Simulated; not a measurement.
# The cost of calculations on C2HF2MgO

C2HF2MgO has 7 atoms, and is taken here with a charge of +1 and with spin multiplicity 1. A run at the r²SCAN-D4/def2-SVP level (93 basis functions) took 2.1 s, on 2 threads of an Intel Xeon at 2.7 GHz. Every run below took under ten seconds.

Neighbour distances include: Mg–F 2.40 Å, Mg–O 1.85 Å, C–F 1.29 to 1.36 Å, C–O 1.28 Å. Single points, run with an electronic-structure code. Each one ran with 2 threads of an Intel Xeon at 2.7 GHz.
- r²SCAN-D4 (def2-SVP, 93 functions; no search from other starts): 2.1 s; energy −550.97690 hartree
- HF (STO-3G, 35 functions): 0.20 s; energy −542.25691 hartree

No cost ratio is given, since the runs differ in settings.

The r²SCAN-D4/def2-SVP run was launched with `dft run input.yaml --threads 2 --pin off --max-ram 4350MiB --events-out events.jsonl --progress --plain --runs-dir runs`.

Times are wall-clock times, each measured once on a shared host, where other jobs can slow it. The times of the program are those of a development build of December 2026. Unless noted, its times include a search for a lower state from other starts. The results hold for the settings shown, and need not be converged.
